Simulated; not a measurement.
# C4H8BF3 at 3 levels of theory: results, times and hardware

C4H8BF3 (SMILES CC(CF)CB(F)F) has 16 atoms, and is taken here as neutral and with spin multiplicity 1. A run at the CCSD(T)/def2-SVP level (152 basis functions) took 27 s, on 4 threads of an Intel Xeon Platinum 8375C (Ice Lake).

Neighbour distances include: C–F 1.39 Å, B–F 1.33 to 1.34 Å, C–C 1.53 to 1.54 Å, B–C 1.57 Å. Single points, run with an electronic-structure code. Hardware for each run: 4 threads of an Intel Xeon Platinum 8375C (Ice Lake).

| Method | Basis | Energy (hartree) | Correlation energy (hartree) | Wall time | Notes |
| --- | --- | --- | --- | --- | --- |
| MP2 | def2-TZVPP (360 functions) | −480.99958 | −1.52974 | 6.9 s | 8 frozen orbitals |
| CCSD(T) | def2-SVP (152 functions) | −480.18780 | −1.28992 | 27 s | 8 frozen orbitals |

No cost ratio is given, since the runs differ in settings.

Another geometry was used too. Neighbour distances include: C–F 1.37 Å, B–F 1.32 Å, C–C 1.53 to 1.54 Å, B–C 1.58 Å. Single point, run with an electronic-structure code. Settings: def2-SVP (152 functions); no search from other starts. r²SCAN-D4 took 1.4 s on 4 threads of an Intel Xeon Platinum 8375C (Ice Lake). Result: energy −481.14816 hartree.

The CCSD(T)/def2-SVP run was launched with `dft run input.yaml --threads 4 --pin off --max-ram 7830MiB --events-out events.jsonl --progress --plain --runs-dir runs`.

Times are wall-clock times, each measured once on a shared host, where other jobs can slow it. The times of the program are those of a development build of December 2026. Unless noted, its times include a search for a lower state from other starts. Results belong to these settings; their convergence is not shown here.
